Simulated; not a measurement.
# CNPSe at 2 levels of theory: results, times and hardware

CNPSe (SMILES [P-]=[N+]=C=[Se]) has 4 atoms, and is taken here as neutral and with spin multiplicity 3, which need not be its ground state. A run at the CCSD(T)/def2-TZVPP level (152 basis functions) took 2.4 min, on 1 thread of an Intel Xeon at 2.5 GHz (Skylake/Cascade Lake). Every run below took under five minutes.

Neighbour distances: C–Se 1.71 Å, P–N 1.64 Å, C–N 1.20 Å. Single point, run with an electronic-structure code. Settings: def2-TZVPP (152 functions); unrestricted. CCSD(T) (16 frozen orbitals) took 2.4 min on 1 thread of an Intel Xeon at 2.5 GHz (Skylake/Cascade Lake). Result: energy −2833.67191 hartree, correlation energy −0.75438 hartree.

Another geometry was used too. Neighbour distances: C–Se 1.70 Å, P–N 1.57 Å, C–N 1.21 Å. Single point, computed with an electronic-structure code. Settings: def2-SVP (78 functions); unrestricted; no search from other starts. r²SCAN-D4 took 12 s on 1 thread of an Intel Xeon at 2.5 GHz (Skylake/Cascade Lake). Result: energy −2835.16733 hartree.

A busy host probably lengthened the run of r²SCAN-D4.

The CCSD(T)/def2-TZVPP run was launched with `dft run input.yaml --threads 1 --pin off --max-ram 2610MiB --events-out events.jsonl --progress --plain --runs-dir runs`.

Times are wall-clock times, each measured once on a shared host, where other jobs can slow it. The program was a development build of December 2026, and later builds may differ in speed. Unless noted, its times include a search for a lower state from other starts. The results hold for the settings shown, and need not be converged.
